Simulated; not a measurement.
# Timings for C4H12AsN: PBE, PBE0 and more

C4H12AsN has 18 atoms, and is taken here as neutral and with spin multiplicity 3, which need not be its ground state. A run at the PBE0-D4/def2-TZVP level (275 basis functions) took 17 s, on one NVIDIA H100 GPU and 2 threads of an AMD EPYC 7R13 (Zen 3). Every run below took under a minute.

Neighbour distances: As–N 1.91 Å, C–As 1.97 Å, C–N 1.45 Å, C–H 1.10 to 1.11 Å. Single points, computed with an electronic-structure code. Settings: def2-TZVP (275 functions); unrestricted; no search from other starts. Hardware for each run: one NVIDIA H100 GPU and 2 threads of an AMD EPYC 7R13 (Zen 3).

| Method | Energy (hartree) | Wall time | Notes |
| --- | --- | --- | --- |
| PBE-D4 | −2449.57804 | 14 s | started from an earlier run |
| r²SCAN-D4 | −2450.05672 | 18 s | started from an earlier run |
| PBE0-D4 | −2449.66808 | 17 s |  |

No ratio to PBE-D4 is drawn for r²SCAN-D4 or PBE0-D4, because of different settings or a start from an earlier run. A busy host probably lengthened the runs of PBE-D4, r²SCAN-D4 and PBE0-D4.

The PBE0-D4 run was launched with `dft run in.yaml --threads 2 --pin off --events-out ev --progress --plain --max-ram 32768MiB --backend cuda --devices 0, --max-vram 18GiB`.

Each time is the wall time of a single run on a shared host, where other jobs can slow it. Other jobs may have used the GPU too. The program was a development build of December 2026, and later builds may differ in speed. Results belong to these settings; their convergence is not shown here.
